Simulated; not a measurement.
# How long does MP2 take for GaHO2F?

GaHO2F has 5 atoms, and is taken here as neutral and with spin multiplicity 2. A run at the MP2/def2-SVP level (79 basis functions) needed 3.9 s, on 1 thread of an Arm Neoverse V2.

Neighbour distances: Ga–F 1.74 Å, Ga–O 1.76 to 1.80 Å, O–H 0.96 Å. Single points, computed with an electronic-structure code. Settings: def2-SVP (79 functions); unrestricted. Each run used 1 thread of an Arm Neoverse V2.
- PBE: 9.3 s; energy −2174.76358 hartree
- r²SCAN: 20 s; energy −2175.18739 hartree
- HF: 4.8 s; energy −2172.58657 hartree
- B3LYP: 8.4 s; energy −2175.35159 hartree
- MP2 (12 frozen orbitals): 3.9 s; energy −2173.30820 hartree, correlation energy −0.72163 hartree

No ratio to PBE is drawn for r²SCAN, B3LYP or MP2, because of different settings or searches for a lower state.

The MP2 run was launched with `dft run molecule.yaml --threads 1 --pin off --max-ram 3480MiB --events-out events.jsonl --progress --plain --runs-dir runs`.

Each time is the wall time of a single run on a shared host, where other jobs can slow it. The times of the program are those of a development build of December 2026. Unless noted, its times include a search for a lower state from other starts. Results belong to these settings; their convergence is not shown here.
